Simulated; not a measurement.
# What PBE and r²SCAN cost for ZrMo3

The system is a crystal of composition ZrMo3. A run at the r²SCAN level (4 atoms, 12×12×12 k mesh) finished in 2.3 min, on 1 thread of an Arm Neoverse N1.

Cell: 4 atoms, space group Fm-3m, edges of 4.578 Å, angles of 60°, 16.97 Å³ per atom. Single points with forces, stress, bands on a path, DOS, Bader charges, populations and fields on a grid, computed with an electronic-structure code. Settings: a 12×12×12 k mesh; no spin polarisation. Each one ran with 1 thread of an Arm Neoverse N1.
- PBE (plane waves to 420 eV with PAW): 78 s; no gap, pressure 0.0 GPa
- r²SCAN (plane waves to 500 eV with PAW): 2.3 min; no gap, pressure −2.0 GPa

No ratio is drawn from the two times, since the runs differ in settings.

The r²SCAN run was launched with `dft run input.yaml --threads 1 --pin off --max-ram 2048MiB --backend cpu --events-out ev --progress --plain --runs-dir out`.

Times are wall-clock times, each measured once on a shared host, where other jobs can slow it. The times of the program are those of a development build of December 2026. Results belong to these settings; their convergence is not shown here.
